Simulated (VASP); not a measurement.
# CaC35 at 2 levels of theory: results, times and hardware

The system is a supercell of composition CaC35 with a charge of −2 per cell. A run at the r²SCAN level (36 atoms, 3×3×3 k mesh) took 28 min in VASP, with 1 MPI rank on an Intel Xeon Platinum 8375C (Ice Lake).

Cell: 36 atoms, edges of 7.410, 7.410 and 6.790 Å, angles of 90°, 90° and 120°, 8.97 Å³ per atom. Single points with forces and stress, run with VASP 6.6.1. Settings: plane waves to 520 eV with PAW (C, Ca_sv); a 3×3×3 k mesh; no spin polarisation. Each run used 1 MPI rank on an Intel Xeon Platinum 8375C (Ice Lake).

| Method | Gap (eV) | Largest force (eV/Å) | Wall time | Notes |
| --- | --- | --- | --- | --- |
| PBE | none | 0.041 | 10 min |  |
| r²SCAN | none | 0.149 | 28 min | also field gradients |

No ratio is drawn from the two times, since the runs differ in settings. The time of r²SCAN includes a first step with PBE, which took 7.5 min. A busy host probably lengthened the runs of PBE and r²SCAN.

Each step of the r²SCAN run was launched with `mpirun -np 1 vasp_std > vasp.out`.

Each time is the wall time of a single run on a shared host, where other jobs can slow it. The results hold for the settings shown, and need not be converged.
